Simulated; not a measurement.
What PBEsol and HSE06 cost for InAlN2

The system is a periodic cell of composition InAlN2. A run at the HSE06 level (16 atoms, 4×4×4 k mesh) took 3.3 min, on 8 threads of an Intel Xeon 6975P-C (Granite Rapids).

Cell: 16 atoms, space group P1, edges of 6.279, 6.307 and 6.642 Å, angles of 105.3°, 104.9° and 116.5°, 12.78 Å³ per atom. Single points with forces, stress and bands on a path, computed with an electronic-structure code. Settings: plane waves to 420 eV with PAW; no spin polarisation.

Method  k mesh  Gap (eV)  Pressure (GPa)  Largest force (eV/Å)  Wall time  Hardware
PBEsol  6×6×6   1.30      0.0             0.001                 61 s       4 threads, Arm Neoverse V1
HSE06   4×4×4   2.47      −0.8            0.175                 3.3 min    8 threads, Intel Xeon 6975P-C (Granite Rapids)

No cost ratio is given, since the runs differ in hardware and settings.

The HSE06 run was launched with:
    dft run input.yaml --threads 8 --pin off --max-ram 20480MiB --backend cpu --events-out ev --progress --plain --runs-dir out

Each time is the wall time of a single run on a host shared with other jobs, which makes it rough. The times of the program are those of a development build of December 2026. Gaps are read on the k mesh, which can miss the band edges. Results belong to these settings; their convergence is not shown here.
